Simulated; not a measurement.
# C3H5BrF2 at 3 levels of theory: results, times and hardware

C3H5BrF2 (SMILES CCC(F)(F)Br) has 11 atoms, and is taken here as neutral and with spin multiplicity 1. A run at the CCSD(T)/def2-SVP level (127 basis functions) finished in 36 s, on 2 threads of an Intel Xeon at 2.7 GHz. Every run below took under a minute.

Neighbour distances: C–Br 1.98 Å, C–F 1.34 Å, C–C 1.51 to 1.53 Å, C–H 1.10 Å. Single points, run with an electronic-structure code. Each run used 2 threads of an Intel Xeon at 2.7 GHz.

| Method | Basis | Energy (hartree) | Correlation energy (hartree) | Wall time | Notes |
| --- | --- | --- | --- | --- | --- |
| MP2 | def2-TZVPP (273 functions) | −2889.23097 | −1.28715 | 12 s | 14 frozen orbitals |
| CCSD(T) | def2-SVP (127 functions) | −2888.33304 | −1.08596 | 36 s | 14 frozen orbitals |

No ratio is drawn from the two times, since the runs differ in settings.

Another geometry was used too. Neighbour distances: C–Br 1.98 Å, C–F 1.34 Å, C–C 1.51 to 1.53 Å, C–H 1.09 Å. Single point, computed with an electronic-structure code. Settings: def2-SVP (127 functions); no search from other starts. r²SCAN-D4 took 3.3 s on 2 threads of an Intel Xeon at 2.7 GHz. Result: energy −2890.46489 hartree.

The CCSD(T)/def2-SVP run was launched with `dft run input.yaml --threads 2 --pin off --max-ram 4350MiB --events-out events.jsonl --progress --plain --runs-dir runs`.

Times are wall-clock times, each measured once on a host shared with other jobs, which makes it rough. The program was a development build of December 2026, and later builds may differ in speed. Unless noted, its times include a search for a lower state from other starts. Results belong to these settings; their convergence is not shown here.
